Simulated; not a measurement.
# C2H7AlO at 3 levels of theory: results, times and hardware

C2H7AlO has 11 atoms, and is taken here as neutral and with spin multiplicity 3, which need not be its ground state. A run at the PBE0-D4/def2-TZVP level (172 basis functions) took 4.6 s, on 2 threads of an AMD EPYC 7R13 (Zen 3). Every run below took under ten seconds.

Neighbour distances include: Al–O 1.69 Å, C–O 1.39 Å, C–C 1.53 Å, Al–H 1.60 Å. Single points, computed with an electronic-structure code. Settings: def2-TZVP (172 functions); unrestricted; no search from other starts. Each run used 2 threads of an AMD EPYC 7R13 (Zen 3).

| Method | Energy (hartree) | Wall time | Notes |
| --- | --- | --- | --- |
| PBE-D4 | −397.67582 | 3.4 s | started from an earlier run |
| r²SCAN-D4 | −397.88621 | 6.0 s | started from an earlier run |
| PBE0-D4 | −397.69793 | 4.6 s |  |

No ratio to PBE-D4 is drawn for r²SCAN-D4 or PBE0-D4, because of different settings or a start from an earlier run.

The PBE0-D4 run was launched with `dft run in.yaml --threads 2 --pin off --events-out ev --progress --plain --max-ram 31744MiB --backend cpu`.

Times are wall-clock times, each measured once on a host shared with other jobs, which makes it rough. The times of the program are those of a development build of December 2026. The results hold for the settings shown, and need not be converged.
